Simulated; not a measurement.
# Timings for Zn36H2O36: PBE, HSE06 and more

The system is a slab of composition Zn36H2O36. A run at the HSE06-D3(BJ) level (74 atoms, 1×1×1 k mesh) finished in 3.8 min, on 8 threads of an Intel Xeon Platinum 8259CL (Cascade Lake).

Cell: 74 atoms, edges of 9.750, 10.414 and 22.067 Å, angles of 90°. Single points, computed with an electronic-structure code. Settings: a 1×1×1 k mesh; no spin polarisation.
- PBE (plane waves to 420 eV with PAW; also forces): 2.3 s on one NVIDIA H100 GPU and 4 threads of an AMD EPYC 7R13 (Zen 3); gap 0.75 eV, largest force 1.558 eV/Å
- PBEsol (plane waves to 420 eV with PAW; also forces): 2.2 s on one NVIDIA H100 GPU and 4 threads of an AMD EPYC 7R13 (Zen 3); gap 0.72 eV, largest force 1.864 eV/Å
- r²SCAN (plane waves to 500 eV with PAW; also forces): 3.9 s on one NVIDIA H100 GPU and 4 threads of an AMD EPYC 7R13 (Zen 3); gap 1.11 eV, largest force 1.888 eV/Å
- HSE06-D3(BJ) (plane waves to 420 eV with PAW): 3.8 min on 8 threads of an Intel Xeon Platinum 8259CL (Cascade Lake); gap 2.27 eV
- HSE06-D3(BJ) (plane waves to 420 eV with PAW): 11 s on one NVIDIA H100 GPU and 4 threads of an AMD EPYC 7R13 (Zen 3); gap 2.27 eV

No ratio to PBE is drawn for r²SCAN, HSE06-D3(BJ) (CPU) or HSE06-D3(BJ) (GPU), since the runs differ in hardware or settings. From PBE to HSE06-D3(BJ) (CPU) the gap goes from 0.75 to 2.27 eV. The forces show that the atoms are well away from equilibrium.

The HSE06-D3(BJ) (CPU) run was launched with `dft run input.yaml --threads 8 --pin off --max-ram 15360MiB --backend cpu --events-out ev --progress --plain --runs-dir out`.

Times are wall-clock times, each measured once on a host shared with other jobs, which makes it rough. Other jobs may have used the GPU too. The program was a development build of December 2026, and later builds may differ in speed. Gaps lie between the cell's highest filled and lowest empty level on the k mesh. Results belong to these settings; their convergence is not shown here.
